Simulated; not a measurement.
# How long does HSE06 take for Cs3ZnCl5?

The system is a crystal of composition Cs3ZnCl5. A run at the HSE06 level (18 atoms, 2×2×2 k mesh) needed 5.1 min, on 6 threads of an Intel Xeon Platinum 8488C (Sapphire Rapids). Every run below took under ten minutes.

Cell: 18 atoms, space group I4/mcm, edges of 9.781 Å, angles of 123.5°, 123.5° and 84.1°, 34.63 Å³ per atom. Single points with forces, stress, DOS, Bader charges, populations and fields on a grid, run with an electronic-structure code. Settings: no spin polarisation. Each run used 6 threads of an Intel Xeon Platinum 8488C (Sapphire Rapids).
- r²SCAN (plane waves to 500 eV with PAW (an earlier set); 4×4×4 mesh; also bands on a path): 88 s; gap 5.06 eV, pressure 0.0 GPa, largest force 0.001 eV/Å
- HSE06 (plane waves to 420 eV with PAW (an earlier set); 2×2×2 mesh; also bands on a path): 5.1 min; gap 5.79 eV, pressure 0.5 GPa, largest force 0.052 eV/Å
- PBE0 (plane waves to 420 eV with PAW (an earlier set); 2×2×2 mesh): 1.9 min; gap 6.52 eV, pressure 0.5 GPa, largest force 0.041 eV/Å

No ratio to r²SCAN is drawn for HSE06 or PBE0, since the runs differ in settings.

Starting cell: 18 atoms, space group I4/mcm, edges of 9.758 Å, angles of 123.5°, 123.5° and 84.1°, 34.39 Å³ per atom. Relaxation of cell and atoms, run with an electronic-structure code. Settings: plane waves to 500 eV with PAW (an earlier set); a 4×4×4 k mesh; no spin polarisation. r²SCAN took 76 s on 6 threads of an Intel Xeon Platinum 8488C (Sapphire Rapids). Result: relaxed volume 34.63 Å³/atom, gap 5.06 eV.

The HSE06 run was launched with `dft run input.yaml --threads 6 --pin off --max-ram 14336MiB --backend cpu --events-out ev --progress --plain --runs-dir out`.

Each time is the wall time of a single run on a host shared with other jobs, which makes it rough. The times of the program are those of a development build of December 2026. Gaps are read on the k mesh, which can miss the band edges. Results belong to these settings; their convergence is not shown here.
